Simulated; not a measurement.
# Timings for Bi2Se3: PBE, HSE06 and more

The system is a slab of composition Bi2Se3. A run at the HSE06 level (5 atoms, 6×6×1 k mesh) finished in 2.1 min, on 2 threads of an Intel Xeon 6975P-C (Granite Rapids). Every run below took under five minutes.

Cell: 5 atoms, edges of 4.143, 4.143 and 28.620 Å, angles of 90°, 90° and 120°. Single points, computed with an electronic-structure code. Settings: no spin polarisation. Each run used 2 threads of an Intel Xeon 6975P-C (Granite Rapids).

| Method | Basis | k mesh | Gap (eV) | Largest force (eV/Å) | Wall time | Notes |
| --- | --- | --- | --- | --- | --- | --- |
| PBE | PAW (an earlier set), 420 eV | 12×12×1 | 0.88 | 0.237 | 12 s | also forces and fields on a grid |
| r²SCAN+rVV10 | PAW (an earlier set), 500 eV | 12×12×1 | 1.18 | 0.011 | 49 s | also forces |
| HSE06 | PAW (an earlier set), 420 eV | 6×6×1 | 1.49 | – | 2.1 min | also fields on a grid |

No ratio to PBE is drawn for r²SCAN+rVV10 or HSE06, since the runs differ in settings.

The HSE06 run was launched with `dft run input.yaml --threads 2 --pin off --max-ram 5120MiB --backend cpu --events-out ev --progress --plain --runs-dir out`.

Times are wall-clock times, each measured once on a host shared with other jobs, which makes it rough. The program was a development build of December 2026, and later builds may differ in speed. Gaps lie between the cell's highest filled and lowest empty level on the k mesh. The results hold for the settings shown, and need not be converged.
